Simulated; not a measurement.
# CH9BSi2 at 11 levels of theory: results, times and hardware

CH9BSi2 (SMILES BC([SiH3])[SiH3]) has 13 atoms, and is taken here as neutral and with spin multiplicity 1. A run at the CCSD(T)/def2-TZVPP level (272 basis functions) finished in 1.9 min, on 4 threads of an Arm Neoverse V1. Every run below took under five minutes.

Neighbour distances include: Si–C 1.88 Å, B–C 1.53 Å, Si–H 1.48 to 1.49 Å, C–H 1.10 Å. Single points, run with an electronic-structure code. Hardware for each run: 4 threads of an Arm Neoverse V1.

| Method | Basis | Energy (hartree) | Correlation energy (hartree) | HOMO–LUMO gap (eV) | Dipole (D) | Wall time | Notes |
| --- | --- | --- | --- | --- | --- | --- | --- |
| BLYP-D4 | def2-TZVPP (272 functions) | −647.33343 | – | 4.93 | – | 2.4 s |  |
| revPBE-D4 | def2-TZVPP (272 functions) | −647.25680 | – | 4.93 | – | 2.2 s |  |
| B97M-V | def2-TZVPP (272 functions) | −647.23972 | – | 5.47 | – | 9.5 s |  |
| r²SCAN-D4 | def2-TZVPP (272 functions) | −647.27483 | – | 5.48 | 0.73 | 5.5 s | also forces |
| HSE06-D4 | def2-TZVPP (272 functions) | −647.02364 | – | 6.30 | – | 3.6 s |  |
| LC-ωPBE | def2-TZVPP (272 functions) | −647.14934 | – | 12.05 | – | 2.9 s |  |
| PBE0-D4 | def2-TZVPP (272 functions) | −647.04300 | – | 7.08 | – | 3.1 s |  |
| PBE-QIDH | def2-TZVPP (272 functions) | −646.85828 | – | – | – | 6.0 s | 12 frozen orbitals |
| MP2 | def2-QZVPP (524 functions) | −646.28563 | −0.57409 | – | – | 26 s | 12 frozen orbitals |
| RPA@PBE | def2-TZVPP (272 functions) | −646.66626 | −1.03012 | – | – | 5.5 s | 12 frozen orbitals |
| CCSD(T) | def2-TZVPP (272 functions) | −646.31710 | −0.62703 | – | – | 1.9 min | 12 frozen orbitals |

At the same numerical settings on the same kind of machine, PBE-QIDH/def2-TZVPP took about 2.5 times as long as BLYP-D4/def2-TZVPP, RPA@PBE/def2-TZVPP about 2.3 times and CCSD(T)/def2-TZVPP about 48 times. No ratio to BLYP-D4/def2-TZVPP is drawn for r²SCAN-D4/def2-TZVPP or MP2/def2-QZVPP, since the runs differ in settings.

The CCSD(T)/def2-TZVPP run was launched with `dft run in.yaml --threads 4 --pin off --events-out ev --progress --plain --max-ram 10444MiB`.

Times are wall-clock times, each measured once on a host shared with other jobs, which makes it rough. The times of the program are those of a development build of December 2026. Unless noted, its times include a search for a lower state from other starts. Results belong to these settings; their convergence is not shown here.
